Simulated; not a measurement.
# Timings for C4H5FO2Se: r²SCAN, CCSD(T) and more

C4H5FO2Se (SMILES C[Se]C(=CF)C(=O)O) has 13 atoms, and is taken here as neutral and with spin multiplicity 1. A run at the CCSD(T)/def2-SVP level (155 basis functions) finished in 70 s, on 4 threads of an Arm Neoverse V1. Every run below took under five minutes.

Neighbour distances include: C–Se 1.90 to 1.94 Å, C–F 1.31 Å, C–O 1.21 to 1.34 Å, C–C 1.34 to 1.49 Å. Single points, computed with an electronic-structure code. Each run used 4 threads of an Arm Neoverse V1.

| Method | Basis | Energy (hartree) | Correlation energy (hartree) | Wall time | Notes |
| --- | --- | --- | --- | --- | --- |
| MP2 | def2-TZVPP (335 functions) | −2805.16594 | −1.62697 | 12 s | 16 frozen orbitals |
| CCSD(T) | def2-SVP (155 functions) | −2804.14690 | −1.38871 | 70 s | 16 frozen orbitals |

No ratio is drawn from the two times, since the runs differ in settings.

Another geometry was used too. Neighbour distances include: C–Se 1.91 to 1.96 Å, C–F 1.33 Å, C–O 1.20 to 1.33 Å, C–C 1.33 to 1.48 Å. Single point, run with an electronic-structure code. Settings: def2-SVP (155 functions); no search from other starts. r²SCAN-D4 took 2.3 s on 4 threads of an Arm Neoverse V1. Result: energy −2806.45351 hartree.

The CCSD(T)/def2-SVP run was launched with `dft run input.yaml --threads 4 --pin off --max-ram 7830MiB --events-out events.jsonl --progress --plain --runs-dir runs`.

Times are wall-clock times, each measured once on a shared host, where other jobs can slow it. The times of the program are those of a development build of December 2026. Unless noted, its times include a search for a lower state from other starts. The results hold for the settings shown, and need not be converged.
